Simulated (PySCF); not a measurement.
C7H11FO4: results and run times by method

C7H11FO4 (SMILES CCOC(=O)C(F)C(=O)OCC) has 23 atoms, and is taken here as neutral and with spin multiplicity 1. An NMR calculation at the PBE0/6-31G* level (190 basis functions) needed 60 s in PySCF, on 1 thread of an Arm Neoverse N1.

Neighbour distances: C–F 1.37 Å, C–O 1.20 to 1.43 Å, C–C 1.52 to 1.54 Å, C–H 1.09 to 1.10 Å. NMR calculations, computed with PySCF 2.14.0 (with in-house routines). Settings: 6-31G* (190 functions); density fitting. Each one ran with 1 thread of an Arm Neoverse N1.

Method  Mean C shielding (ppm)  Mean H shielding (ppm)  HOMO–LUMO gap (eV)  Wall time
KT2     118.5                   29.55                   4.64                64 s
PBE0    116.8                   29.59                   7.20                60 s

No ratio is drawn from the two times, since the runs differ in settings.

Each time is the wall time of a single run on a host shared with other jobs, which makes it rough. The results hold for the settings shown, and need not be converged.
